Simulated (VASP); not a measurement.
# Sn7BiO16 at 2 levels of theory: results, times and hardware

The system is a supercell of composition Sn7BiO16 with a charge of −1 per cell. A run at the r²SCAN level (24 atoms, 4×4×4 k mesh) took 25 min in VASP, with 4 MPI ranks on an AMD EPYC 7R13 (Zen 3).

Cell: 24 atoms, edges of 7.420 Å, angles of 100.6°, 100.6° and 129.1°, 11.92 Å³ per atom. Single points with forces and stress, computed with VASP 6.6.1. Settings: a 4×4×4 k mesh; no spin polarisation.

| Method | Basis | Largest force (eV/Å) | Wall time | Hardware | Notes |
| --- | --- | --- | --- | --- | --- |
| PBE | PAW (Bi_d, O, Sn_d), 520 eV | 0.043 | 14 min | 1 MPI rank, Intel Xeon (Emerald Rapids) |  |
| r²SCAN | PAW (Bi_d, O, Sn_d), 580 eV | 0.265 | 25 min | 4 MPI ranks, AMD EPYC 7R13 (Zen 3) | also field gradients |

No ratio is drawn from the two times, since the runs differ in hardware and settings. The time of r²SCAN includes a first step with PBE, which took 5.6 min. A busy host probably lengthened the run of r²SCAN.

Each step of the r²SCAN run was launched with `mpirun -np 4 vasp_std > vasp.out`.

Times are wall-clock times, each measured once on a shared host, where other jobs can slow it. The results hold for the settings shown, and need not be converged.
